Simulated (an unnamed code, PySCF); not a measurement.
# Timings for C2H10OSi4: r²SCAN and more

C2H10OSi4 (SMILES C#C[SiH2][SiH2]O[SiH2][SiH3]) has 17 atoms, and is taken here as neutral and with spin multiplicity 1. An NMR calculation at the PBE0/pcSseg-1 level (197 basis functions) finished in PySCF.

Neighbour distances include: Si–Si 2.30 to 2.31 Å, Si–O 1.62 Å, Si–C 1.85 Å, C–C 1.20 Å. Single points, computed with the unnamed code. Each run used 2 threads of an Intel Xeon at 2.7 GHz.
- r²SCAN-D4 (def2-SVP, 164 functions; no search from other starts): 3.6 s; energy −1314.73090 hartree, HOMO–LUMO gap 5.39 eV
- HF (STO-3G, 61 functions): 0.80 s; energy −1296.86970 hartree

No cost ratio is given, since the runs differ in settings.

Another geometry was used too. Neighbour distances include: Si–Si 2.30 to 2.31 Å, Si–O 1.62 to 1.63 Å, Si–C 1.85 Å, C–C 1.20 Å. NMR calculation with field gradients and fields on a grid, computed with PySCF 2.14.0 (with in-house routines). Settings: pcSseg-1 (197 functions); density fitting; PBE0. Result: mean C shielding 89.4 ppm, mean H shielding 27.35 ppm, HOMO–LUMO gap 6.83 eV.

The r²SCAN-D4/def2-SVP run was launched with `dft run input.yaml --threads 2 --pin off --max-ram 5220MiB --events-out events.jsonl --progress --plain --runs-dir runs`.

Each time is the wall time of a single run on a shared host, where other jobs can slow it. The times of the unnamed code are those of a development build of December 2026. Unless noted, its times include a search for a lower state from other starts. The results hold for the settings shown, and need not be converged.
